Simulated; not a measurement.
# GeSbH3F2: results and run times by method

GeSbH3F2 (SMILES [F][Sb]([F])[GeH3]) has 7 atoms, and is taken here as neutral and with spin multiplicity 1. A run at the r²SCAN-D4/def2-SVP level (101 basis functions) took 3.3 s, on 1 thread of an Intel Xeon Platinum 8259CL (Cascade Lake).

Neighbour distances: Ge–Sb 2.61 Å, Sb–F 2.00 Å, Ge–H 1.50 to 1.51 Å. Single points, run with an electronic-structure code. Each one ran with 1 thread of an Intel Xeon Platinum 8259CL (Cascade Lake).
- r²SCAN-D4 (def2-SVP, 101 functions; no search from other starts; core potential): 3.3 s; energy −2518.36208 hartree, HOMO–LUMO gap 4.01 eV
- HF (STO-3G, 58 functions): 1.1 s; energy −8500.94462 hartree

No cost ratio is given, since the runs differ in settings.

The r²SCAN-D4/def2-SVP run was launched with `dft run input.yaml --threads 1 --pin off --max-ram 2610MiB --events-out events.jsonl --progress --plain --runs-dir runs`.

Each time is the wall time of a single run on a host shared with other jobs, which makes it rough. The times of the program are those of a development build of December 2026. Unless noted, its times include a search for a lower state from other starts. Results belong to these settings; their convergence is not shown here.
